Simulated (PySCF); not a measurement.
# C9H15AlClN: results and run times by method

C9H15AlClN (SMILES C[CH2][Al-]([Cl])([CH2]C)[n+]1ccccc1) has 27 atoms, and is taken here as neutral and with spin multiplicity 1. A run at the B3LYP/ma-def2-SVP level (299 basis functions) needed 51 s in PySCF, on 1 thread of an Arm Neoverse V1. Every run below took under a minute.

Neighbour distances include: Al–Cl 2.19 Å, Al–N 2.05 Å, Al–C 1.98 Å, C–N 1.34 Å. Single points, computed with PySCF 2.14.0 (with in-house routines). Settings: ma-def2-SVP (299 functions); density fitting. Hardware for each run: 1 thread of an Arm Neoverse V1.

| Method | Energy (hartree) | HOMO–LUMO gap (eV) | Dipole (D) | Wall time |
| --- | --- | --- | --- | --- |
| B3LYP | −1109.02362 | 3.79 | 7.56 | 51 s |
| ωB97X-D3(BJ) | −1109.24347 | 8.59 | 7.72 | 58 s |

Times are wall-clock times, each measured once on a host shared with other jobs, which makes it rough. Results belong to these settings; their convergence is not shown here.
